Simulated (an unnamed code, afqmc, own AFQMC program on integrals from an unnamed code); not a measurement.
# How long does full CI take for CLi?

CLi has 2 atoms, and is taken here with a charge of +1 and with spin multiplicity 3, which need not be its ground state. A run at the full CI/aug-cc-pVTZ level (92 basis functions) needed 1.7 min in the unnamed code, on 1 thread of an Arm Neoverse V1.

Neighbour distances: Li–C 2.28 Å. The geometry need not be a minimum. Single points, run with the unnamed code. Each one ran with 1 thread of an Arm Neoverse V1.

| Method | Basis | Energy (hartree) | Correlation energy (hartree) | Wall time | Notes |
| --- | --- | --- | --- | --- | --- |
| LDA | aug-cc-pVTZ (92 functions) | −44.62773 | – | 2.0 s | unrestricted |
| PBE | aug-cc-pVTZ (92 functions) | −45.07062 | – | 4.8 s | unrestricted |
| B97M-V | aug-cc-pVTZ (92 functions) | −45.18621 | – | 13 s | unrestricted |
| r²SCAN | aug-cc-pVTZ (92 functions) | −45.13089 | – | 4.4 s | unrestricted |
| HF | aug-cc-pVTZ (92 functions) | −44.94596 | – | 0.69 s | unrestricted |
| B3LYP | aug-cc-pVTZ (92 functions) | −45.16341 | – | 2.8 s | unrestricted |
| PBE0 | aug-cc-pVTZ (92 functions) | −45.08581 | – | 1.9 s | unrestricted |
| ωB97M-V | aug-cc-pVTZ (92 functions) | −45.13932 | – | 11 s | unrestricted |
| B2PLYP | aug-cc-pVTZ (92 functions) | −45.11372 | – | 3.7 s | 2 frozen orbitals; unrestricted |
| MP2 | cc-pVDZ (28 functions) | −44.98986 | −0.05188 | 0.24 s | 1 frozen orbital; unrestricted; also forces |
| RPA@PBE | aug-cc-pVTZ (92 functions) | −45.10797 | −0.16804 | 6.5 s | 2 frozen orbitals; unrestricted |
| MRCISD+Q(4,4) | STO-3G (10 functions) | −44.41293 | – | 0.36 s | frozen core; restricted open-shell |
| CCSD(T) | aug-cc-pVTZ (92 functions) | −45.03481 | −0.08884 | 3.1 s | 2 frozen orbitals; unrestricted |
| CCSDT | def2-mTZVP (27 functions) | −45.04926 | −0.10612 | 13 s | no frozen orbitals; unrestricted; also forces |
| CCSDT(Q) | aug-cc-pVTZ (92 functions) | −45.03534 | −0.08938 | 93 s | 2 frozen orbitals; unrestricted |
| full CI | aug-cc-pVTZ (92 functions) | −45.03526 | – | 1.7 min | 2 frozen orbitals; restricted open-shell |

No ratio to PBE/aug-cc-pVTZ is drawn for the higher levels, because of different settings or searches for a lower state. CCSDT(Q)/aug-cc-pVTZ lies 0.53 millihartree below CCSD(T)/aug-cc-pVTZ.

The geometry is the same as above. Single point, run with afqmc (an in-house AFQMC program). Settings: cc-pVDZ (28 functions); unrestricted; 4 correlated electrons; integrals made beforehand. AFQMC/HF (phaseless, with the HF trial state; statistical error 0.91 millihartree) result: energy −45.00824 hartree.

The full CI/aug-cc-pVTZ run was launched with `dft run in.yaml --threads 1 --pin off --events-out ev --progress --plain --max-ram 2393MiB`.

Each time is the wall time of a single run on a host shared with other jobs, which makes it rough. The times of the unnamed code are those of a development build of December 2026. Unless noted, its times include a search for a lower state from other starts. The results hold for the settings shown, and need not be converged.
